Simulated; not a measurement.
# Ca4Rh3H12: results and run times by method

The system is a crystal of composition Ca4Rh3H12. A run at the r²SCAN level (19 atoms, 7×7×7 k mesh) finished in 52 s, on 1 thread of an Arm Neoverse V1. Every run below took under a minute.

Cell: 19 atoms, space group Im-3m, edges of 6.296 Å, angles of 109.5°, 10.11 Å³ per atom. Single points with forces and stress, run with an electronic-structure code. Settings: no spin polarisation.
- PBE (plane waves to 420 eV with PAW; 4×4×4 mesh): 13 s on 1 thread of an Arm Neoverse N1; no gap, pressure 1.2 GPa, largest force 0.165 eV/Å
- r²SCAN (plane waves to 500 eV with PAW; 7×7×7 mesh; also populations, fields on a grid and field gradients): 52 s on 1 thread of an Arm Neoverse V1; no gap, pressure −0.4 GPa, largest force 0.017 eV/Å

No ratio is drawn from the two times, since the runs differ in hardware and settings.

The r²SCAN run was launched with `dft run input.yaml --threads 1 --pin off --max-ram 2560MiB --backend cpu --events-out ev --progress --plain --runs-dir out`.

Each time is the wall time of a single run on a shared host, where other jobs can slow it. The program was a development build of December 2026, and later builds may differ in speed. The results hold for the settings shown, and need not be converged.
